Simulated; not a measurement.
The cost of calculations on CH8BSSi

CH8BSSi (SMILES CB[SH+][SiH3]) has 12 atoms, and is taken here with a charge of +1 and with spin multiplicity 3, which need not be its ground state. A run at the PBE0/def2-TZVPD level (235 basis functions) took 30 s, on 2 threads of an Intel Xeon Platinum 8175M (Skylake). Every run below took under a minute.

Neighbour distances include: Si–S 2.27 Å, B–S 1.88 Å, B–C 1.52 Å, S–H 1.36 Å. Single point, run with an electronic-structure code. Settings: def2-TZVPD (235 functions); unrestricted. PBE0 took 30 s on 2 threads of an Intel Xeon Platinum 8175M (Skylake). Result: energy −754.69273 hartree.

Another geometry was used too. Neighbour distances include: Si–S 2.34 Å, B–S 1.83 Å, B–C 1.54 Å, S–H 1.34 Å. Single point, computed with an electronic-structure code. Settings: def2-SVP (104 functions); unrestricted; no search from other starts. r²SCAN-D4 took 4.2 s on 2 threads of an Intel Xeon Platinum 8175M (Skylake). Result: energy −754.63497 hartree.

The PBE0/def2-TZVPD run was launched with:
    dft run input.yaml --threads 2 --pin off --max-ram 4350MiB --events-out events.jsonl --progress --plain --runs-dir runs

Each time is the wall time of a single run on a shared host, where other jobs can slow it. The times of the program are those of a development build of December 2026. Unless noted, its times include a search for a lower state from other starts. Results belong to these settings; their convergence is not shown here.
